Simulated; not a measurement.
What PBE and HSE06 cost for Ga17N15

The system is a supercell of composition Ga17N15. A run at the HSE06 level (32 atoms, 1×1×1 shifted k mesh) needed 39 s, on one NVIDIA H100 GPU and 2 threads of an AMD EPYC 7R13 (Zen 3), building on an earlier run. Every run below took under a minute.

Cell: 32 atoms, edges of 6.437, 6.437 and 10.487 Å, angles of 90°, 90° and 120°, 11.76 Å³ per atom. Single points with forces, run with an electronic-structure code. Settings: a 1×1×1 shifted k mesh; spin-polarised; total moment held. Each run used one NVIDIA H100 GPU and 2 threads of an AMD EPYC 7R13 (Zen 3).

Method  Basis                         Gap (eV)  Largest force (eV/Å)  Net moment (μB)  Wall time  Notes
LDA     PAW (an earlier set), 420 eV  0.04      0.140                 2.00             5.6 s
PBE     PAW (an earlier set), 550 eV  0.23      0.007                 2.00             4.7 s
r²SCAN  PAW (an earlier set), 500 eV  0.57      0.239                 2.00             6.5 s
HSE06   PAW (an earlier set), 420 eV  1.25      0.263                 2.00             39 s       started from an earlier run; also populations, field gradients and analysis of states

No ratio to PBE is drawn for r²SCAN or HSE06, since the runs differ in settings. The gap is 1.21 eV wider with HSE06 than with LDA. At one k point in this cell, the results of HSE06 may be off.

Times are wall-clock times, each measured once on a host shared with other jobs, which makes it rough. Other jobs may have used the GPU too. The times of the program are those of a development build of December 2026. With spin, its times can include a search for a lower state. Gaps lie between the cell's highest filled and lowest empty level on the k mesh. The 1×1×1 mesh is coarse, and a denser one would cost more. The results hold for the settings shown, and need not be converged.
